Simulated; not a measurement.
# How long does r²SCAN take for SiNH2OCl?

SiNH2OCl (SMILES ON=[SiH]Cl) has 6 atoms, and is taken here as neutral and with spin multiplicity 1. A run at the r²SCAN-D4/def2-SVP level (74 basis functions) needed 3.6 s, on 1 thread of an Intel Xeon at 2.5 GHz (Skylake/Cascade Lake). Every run below took under ten seconds.

Neighbour distances include: Si–Cl 2.00 Å, Si–N 1.62 Å, N–O 1.41 Å, Si–H 1.45 Å. Single points, computed with an electronic-structure code. Hardware for each run: 1 thread of an Intel Xeon at 2.5 GHz (Skylake/Cascade Lake).
- r²SCAN-D4 (def2-SVP, 74 functions; no search from other starts): 3.6 s; energy −880.35080 hartree
- HF (STO-3G, 30 functions): 0.66 s; energy −868.85046 hartree

No ratio is drawn from the two times, since the runs differ in settings.

The r²SCAN-D4/def2-SVP run was launched with `dft run input.yaml --threads 1 --pin off --max-ram 2610MiB --events-out events.jsonl --progress --plain --runs-dir runs`.

Times are wall-clock times, each measured once on a host shared with other jobs, which makes it rough. The times of the program are those of a development build of December 2026. Unless noted, its times include a search for a lower state from other starts. Results belong to these settings; their convergence is not shown here.
